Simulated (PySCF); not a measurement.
# C5H11Ga at 2 levels of theory: results, times and hardware

C5H11Ga (SMILES [GaH2][CH]1CCCC1) has 17 atoms, and is taken here as neutral and with spin multiplicity 1. An NMR calculation at the PBE0/pcSseg-1 level (181 basis functions) needed 24 s in PySCF, on 1 thread of an Arm Neoverse V2.

Neighbour distances: Ga–C 1.99 Å, C–C 1.53 to 1.55 Å, Ga–H 1.58 Å, C–H 1.10 to 1.11 Å. NMR calculations, run with PySCF 2.14.0 (with in-house routines). Settings: pcSseg-1 (181 functions); density fitting. Each one ran with 1 thread of an Arm Neoverse V2.
- KT2: 31 s; mean C shielding 149.7 ppm, mean H shielding 28.54 ppm, HOMO–LUMO gap 3.72 eV
- PBE0 (continuum solvent, water): 24 s; mean C shielding 153.7 ppm, mean H shielding 28.87 ppm, HOMO–LUMO gap 5.97 eV

No ratio is drawn from the two times, since the runs differ in settings.

Times are wall-clock times, each measured once on a shared host, where other jobs can slow it. The results hold for the settings shown, and need not be converged.
